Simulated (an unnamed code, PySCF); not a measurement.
# The cost of calculations on C5H8O3

C5H8O3 (SMILES COC1OCC1C=O) has 16 atoms, and is taken here as neutral and with spin multiplicity 1. A run at the CCSD(T)/def2-SVP level (152 basis functions) needed 3.2 min in the unnamed code, on 2 threads of an AMD EPYC (Zen 3).

Neighbour distances: C–O 1.20 to 1.44 Å, C–C 1.51 to 1.55 Å, C–H 1.10 to 1.12 Å. Single points, run with the unnamed code. Hardware for each run: 2 threads of an AMD EPYC (Zen 3).

| Method | Basis | Energy (hartree) | Correlation energy (hartree) | Wall time | Notes |
| --- | --- | --- | --- | --- | --- |
| MP2 | def2-TZVPP (360 functions) | −420.21114 | −1.51847 | 43 s | 8 frozen orbitals |
| CCSD(T) | def2-SVP (152 functions) | −419.52238 | −1.31803 | 3.2 min | 8 frozen orbitals |

No cost ratio is given, since the runs differ in settings.

Another geometry was used too. Neighbour distances: C–O 1.20 to 1.43 Å, C–C 1.50 to 1.54 Å, C–H 1.09 to 1.11 Å. NMR calculation, computed with PySCF 2.14.0 (with in-house routines). Settings: pcSseg-1 (176 functions); density fitting; continuum solvent, methanol; PBE0. Result: mean C shielding 87.9 ppm, mean H shielding 26.64 ppm, HOMO–LUMO gap 6.83 eV.

Another geometry was used too. Neighbour distances: C–O 1.20 to 1.43 Å, C–C 1.50 to 1.55 Å, C–H 1.09 to 1.11 Å. Single point, computed with the unnamed code. Settings: def2-SVP (152 functions); no search from other starts. r²SCAN-D4 took 9.3 s on 2 threads of an AMD EPYC (Zen 3). Result: energy −420.40884 hartree, HOMO–LUMO gap 4.36 eV.

The CCSD(T)/def2-SVP run was launched with `dft run input.yaml --threads 2 --pin off --max-ram 5220MiB --events-out events.jsonl --progress --plain --runs-dir runs`.

Times are wall-clock times, each measured once on a host shared with other jobs, which makes it rough. The unnamed code was a development build of December 2026, and later builds may differ in speed. Unless noted, its times include a search for a lower state from other starts. The results hold for the settings shown, and need not be converged.
